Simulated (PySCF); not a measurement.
# How long does TPSSh take for PrF2?

PrF2 has 3 atoms, and is taken here with a charge of +1 and with spin multiplicity 1. A run at the TPSSh level (61 basis functions) finished in 2.9 s in PySCF, on 2 threads of an Intel Xeon Platinum 8375C (Ice Lake), building on an earlier run.

Neighbour distances: Pr–F 2.01 Å. Single points with forces, computed with PySCF 2.14.0. Settings: Pr lcecp-1-SVP with ECP48, F def2-SVP (61 functions); density fitting; 2 f electrons in the core, outside the multiplicity; started from an earlier run. Each run used 2 threads of an Intel Xeon Platinum 8375C (Ice Lake).
- PBE: 2.5 s; energy −232.14734 hartree, HOMO–LUMO gap 5.70 eV
- TPSSh: 2.9 s; energy −232.30750 hartree, HOMO–LUMO gap 7.00 eV

No cost ratio is given, because of a start from an earlier run.

The TPSSh run was launched with `OMP_NUM_THREADS=2 python run.py`.

Each time is the wall time of a single run on a host shared with other jobs, which makes it rough. Results belong to these settings; their convergence is not shown here.
